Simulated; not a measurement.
CuSi127 at 3 levels of theory: results, times and hardware

The system is a supercell of composition CuSi127. A run at the HSE06 level (128 atoms, 1×1×1 shifted k mesh) needed 2.5 min, on one NVIDIA H100 GPU and 4 threads of an AMD EPYC 7R13 (Zen 3), building on an earlier run. Every run below took under five minutes.

Cell: 128 atoms, edges of 15.471 Å, angles of 60°, 20.46 Å³ per atom. Single points with forces, run with an electronic-structure code. Settings: spin-polarised; total moment held. Each run used one NVIDIA H100 GPU and 4 threads of an AMD EPYC 7R13 (Zen 3).

Method  Basis                         k mesh         Gap (eV)  Largest force (eV/Å)  Net moment (μB)  Wall time  Notes
PBE     PAW (an earlier set), 420 eV  2×2×2 shifted  none      0.421                 1.00             44 s       started from an earlier run; also populations, field gradients and analysis of states
r²SCAN  PAW (an earlier set), 500 eV  2×2×2 shifted  none      0.432                 1.00             24 s
HSE06   PAW (an earlier set), 420 eV  1×1×1 shifted  –         0.296                 –                2.5 min    started from an earlier run; also populations, field gradients and analysis of states

No ratio to PBE is drawn for r²SCAN or HSE06, since the runs differ in settings. At one k point in this cell, the results of HSE06 may be off.

Times are wall-clock times, each measured once on a shared host, where other jobs can slow it. Other jobs may have used the GPU too. The times of the program are those of a development build of December 2026. With spin, its times can include a search for a lower state. The results hold for the settings shown, and need not be converged.
